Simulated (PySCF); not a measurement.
# How long does PBE0 take for C6H6FNO2?

C6H6FNO2 (SMILES COc1ccc(F)c[n+]1[O-]) has 16 atoms, and is taken here as neutral and with spin multiplicity 1. An NMR calculation at the PBE0/pcSseg-1 level (200 basis functions) needed 34 s in PySCF, on 1 thread of an Arm Neoverse V1. Every run below took under a minute.

Neighbour distances include: C–F 1.34 Å, N–O 1.26 Å, C–O 1.34 to 1.42 Å, C–N 1.35 to 1.37 Å. NMR calculations with field gradients and a triplet excitation, computed with PySCF 2.14.0 (with in-house routines). Settings: density fitting. Hardware for each run: 1 thread of an Arm Neoverse V1.

| Method | Basis | Mean C shielding (ppm) | Mean H shielding (ppm) | HOMO–LUMO gap (eV) | Wall time | Notes |
| --- | --- | --- | --- | --- | --- | --- |
| BP86 | 6-31G (102 functions) | 80.8 | 26.91 | 3.09 | 14 s | continuum solvent, methanol |
| PBE0 | pcSseg-1 (200 functions) | 60.0 | 25.66 | 4.83 | 34 s |  |

No ratio is drawn from the two times, since the runs differ in settings.

Each time is the wall time of a single run on a host shared with other jobs, which makes it rough. Results belong to these settings; their convergence is not shown here.
